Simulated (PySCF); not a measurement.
How long does B3LYP take for C2H7B2N?

C2H7B2N (SMILES BNBC=C) has 12 atoms, and is taken here as neutral and with spin multiplicity 1. An NMR calculation at the B3LYP/pcSseg-2 level (278 basis functions) took 29 s in PySCF, on 1 thread of an Arm Neoverse V1.

Neighbour distances include: B–N 1.42 to 1.43 Å, C–C 1.34 Å, B–C 1.55 Å, N–H 1.02 Å. NMR calculations, computed with PySCF 2.14.0 (with in-house routines). Settings: pcSseg-2 (278 functions); density fitting.

Method  Mean C shielding (ppm)  Mean H shielding (ppm)  HOMO–LUMO gap (eV)  Wall time  Hardware
B97-D   28.7                    25.27                   4.49                44 s       1 thread, Arm Neoverse V1
PBE     22.4                    24.82                   4.41                43 s       1 thread, Arm Neoverse V1
B3LYP   22.4                    25.24                   6.00                29 s       1 thread, Arm Neoverse V1
PBE0    26.8                    24.97                   6.44                28 s       1 thread, Arm Neoverse V2

At the same numerical settings on the same kind of machine, B3LYP took about 0.68 times as long as PBE. A ratio under one can come from fewer iterations or a quieter host. No ratio to PBE is drawn for PBE0, since the runs differ in hardware.

Each time is the wall time of a single run on a host shared with other jobs, which makes it rough. Results belong to these settings; their convergence is not shown here.
